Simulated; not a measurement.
# Li5 at 3 levels of theory: results, times and hardware

Li5 has 5 atoms, and is taken here as neutral and with spin multiplicity 2. A run at the PBE0/def2-TZVP level (70 basis functions) finished in 12 s, on 4 threads of an Arm Neoverse V1. Every run below took under a minute.

Neighbour distances: Li–Li 2.81 Å. No bond of normal length joins Li, Li3 and Li, which come within 3.24 Å. Single points, run with an electronic-structure code. Settings: def2-TZVP (70 functions); unrestricted. Hardware for each run: 4 threads of an Arm Neoverse V1.
- PBE (no search from other starts; started from an earlier run): 1.7 s; energy −37.43629 hartree
- r²SCAN (no search from other starts; started from an earlier run): 3.3 s; energy −37.52241 hartree
- PBE0: 12 s; energy −37.45718 hartree

No ratio to PBE is drawn for r²SCAN or PBE0, because of different settings or a start from an earlier run. ⟨S²⟩ of the unrestricted determinant reaches 1.34, against 0.75 for a pure spin state.

The PBE0 run was launched with `dft run in.yaml --threads 4 --pin off --events-out ev --progress --plain --max-ram 3916MiB`.

Each time is the wall time of a single run on a host shared with other jobs, which makes it rough. The program was a development build of December 2026, and later builds may differ in speed. Unless noted, its times include a search for a lower state from other starts. Results belong to these settings; their convergence is not shown here.
